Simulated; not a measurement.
# The cost of calculations on AlH3O

AlH3O has 5 atoms, and is taken here as neutral and with spin multiplicity 1. A geometry optimisation at the B3LYP-D4/def2-SVP level (47 basis functions) took 15 s, on 1 thread of an Arm Neoverse N1. Every run below took under a minute.

Neighbour distances at the start: Al–H 1.66 Å, O–H 0.97 to 0.99 Å. No bond of normal length joins AlH and H2O, which come within 2.76 Å. Geometry optimisation, computed with an electronic-structure code. Settings: def2-SVP (47 functions). B3LYP-D4 took 15 s on 1 thread of an Arm Neoverse N1. Result: energy −319.30515 hartree, dipole 5.12 D.

Neighbour distances at the start: Al–H 1.67 Å, O–H 0.97 to 0.99 Å. No bond of normal length joins AlH and H2O, which come within 2.76 Å. Geometry optimisation, run with an electronic-structure code. Settings: def2-SVPD (71 functions). PBE-D4 took 12 s on 2 threads of an Arm Neoverse V1. Result: energy −319.06830 hartree, dipole 4.43 D.

The B3LYP-D4/def2-SVP run was launched with `dft run input.yaml --threads 1 --pin off --max-ram 2048MiB --backend cpu --events-out ev --progress --plain --runs-dir out`.

Times are wall-clock times, each measured once on a host shared with other jobs, which makes it rough. The program was a development build of December 2026, and later builds may differ in speed. Unless noted, its times include a search for a lower state from other starts. Results belong to these settings; their convergence is not shown here.
